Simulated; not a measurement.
# KSiNH3F at 2 levels of theory: results, times and hardware

KSiNH3F has 7 atoms, and is taken here as neutral and with spin multiplicity 3, which need not be its ground state. A run at the PBE0/def2-TZVPD level (183 basis functions) took 30 s, on 2 threads of an Intel Xeon at 2.5 GHz (Skylake/Cascade Lake). Every run below took under a minute.

Neighbour distances include: K–Si 3.21 Å, K–F 2.56 Å, K–N 2.46 Å, Si–F 1.69 Å. Single point, run with an electronic-structure code. Settings: def2-TZVPD (183 functions); unrestricted. PBE0 took 30 s on 2 threads of an Intel Xeon at 2.5 GHz (Skylake/Cascade Lake). Result: energy −1045.41745 hartree.

Another geometry was used too. Neighbour distances include: K–Si 3.05 Å, K–F 2.27 Å, K–N 2.41 Å, Si–F 1.70 Å. Single point, run with an electronic-structure code. Settings: def2-SVP (85 functions); unrestricted; no search from other starts. r²SCAN-D4 took 6.9 s on 2 threads of an Intel Xeon at 2.5 GHz (Skylake/Cascade Lake). Result: energy −1045.34548 hartree.

The PBE0/def2-TZVPD run was launched with `dft run input.yaml --threads 2 --pin off --max-ram 4350MiB --events-out events.jsonl --progress --plain --runs-dir runs`.

Times are wall-clock times, each measured once on a host shared with other jobs, which makes it rough. The program was a development build of December 2026, and later builds may differ in speed. Unless noted, its times include a search for a lower state from other starts. The results hold for the settings shown, and need not be converged.
